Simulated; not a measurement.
# How long does PBE0 take for CuAsH4S?

CuAsH4S has 7 atoms, and is taken here with a charge of −1 and with spin multiplicity 2. A run at the PBE0-D4/def2-TZVPD level (184 basis functions) finished in 19 s, on 4 threads of an Arm Neoverse V2, building on an earlier run. Every run below took under a minute.

Neighbour distances: Cu–As 2.31 Å, Cu–S 2.16 Å, As–H 1.52 Å, S–H 1.36 Å. Single points, computed with an electronic-structure code. Settings: def2-TZVPD (184 functions); unrestricted; no search from other starts; started from an earlier run. Hardware for each run: 4 threads of an Arm Neoverse V2.

| Method | Energy (hartree) | Wall time |
| --- | --- | --- |
| PBE-D4 | −4276.30360 | 10 s |
| r²SCAN-D4 | −4277.00003 | 25 s |
| PBE0-D4 | −4276.38985 | 19 s |

No ratio to PBE-D4 is drawn for r²SCAN-D4 or PBE0-D4, because of a start from an earlier run. The highest filled level lies above zero in at least one run, where the extra charge is then held only by the finite basis.

The PBE0-D4 run was launched with `dft run in.yaml --threads 4 --pin off --events-out ev --progress --plain --max-ram 3916MiB`.

Times are wall-clock times, each measured once on a host shared with other jobs, which makes it rough. The program was a development build of December 2026, and later builds may differ in speed. The results hold for the settings shown, and need not be converged.
